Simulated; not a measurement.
# How long does CCSD(T) take for GaPNHF?

GaPNHF has 5 atoms, and is taken here with a charge of −1 and with spin multiplicity 3, which need not be its ground state. A run at the CCSD(T)/def2-SVPD level (113 basis functions) took 51 s, on 2 threads of an Arm Neoverse V1. Every run below took under a minute.

Neighbour distances: Ga–F 1.94 Å, Ga–N 2.07 Å, P–N 1.70 Å, N–H 1.03 Å. Single points, run with an electronic-structure code. Settings: unrestricted. Each run used 2 threads of an Arm Neoverse V1.
- MP2 (def2-TZVPPD, 196 functions; 16 frozen orbitals): 11 s; energy −2419.41428 hartree, correlation energy −0.80389 hartree
- CCSD(T) (def2-SVPD, 113 functions; 16 frozen orbitals): 51 s; energy −2418.78823 hartree, correlation energy −0.72476 hartree

No ratio is drawn from the two times, since the runs differ in settings.

Another geometry was used too. Neighbour distances: Ga–F 1.93 Å, Ga–N 2.15 Å, P–N 1.64 Å, N–H 1.02 Å. Single point, run with an electronic-structure code. Settings: def2-SVPD (113 functions); unrestricted; no search from other starts. r²SCAN-D4 took 4.2 s on 2 threads of an Arm Neoverse V1. Result: energy −2420.91541 hartree.

The CCSD(T)/def2-SVPD run was launched with `dft run input.yaml --threads 2 --pin off --max-ram 4350MiB --events-out events.jsonl --progress --plain --runs-dir runs`.

Each time is the wall time of a single run on a shared host, where other jobs can slow it. The times of the program are those of a development build of December 2026. Unless noted, its times include a search for a lower state from other starts. The results hold for the settings shown, and need not be converged.
